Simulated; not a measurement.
# What PBE and r²SCAN cost for CaPt3O4

The system is a crystal of composition CaPt3O4. A run at the r²SCAN level (16 atoms, 6×6×6 k mesh) took 90 s, on 1 thread of an Arm Neoverse V1.

Cell: 16 atoms, space group Pm-3n, edges of 5.875 Å, angles of 90°, 12.67 Å³ per atom. Single points with forces, stress, populations and field gradients, run with an electronic-structure code. Settings: a 6×6×6 k mesh; no spin polarisation. Each one ran with 1 thread of an Arm Neoverse V1.

| Method | Basis | Gap (eV) | Pressure (GPa) | Wall time |
| --- | --- | --- | --- | --- |
| PBE | PAW, 420 eV | none | −1.7 | 42 s |
| r²SCAN | PAW, 500 eV | none | −7.0 | 90 s |

No ratio is drawn from the two times, since the runs differ in settings.

The r²SCAN run was launched with `dft run input.yaml --threads 1 --pin off --max-ram 2560MiB --backend cpu --events-out ev --progress --plain --runs-dir out`.

Each time is the wall time of a single run on a host shared with other jobs, which makes it rough. The program was a development build of December 2026, and later builds may differ in speed. Results belong to these settings; their convergence is not shown here.
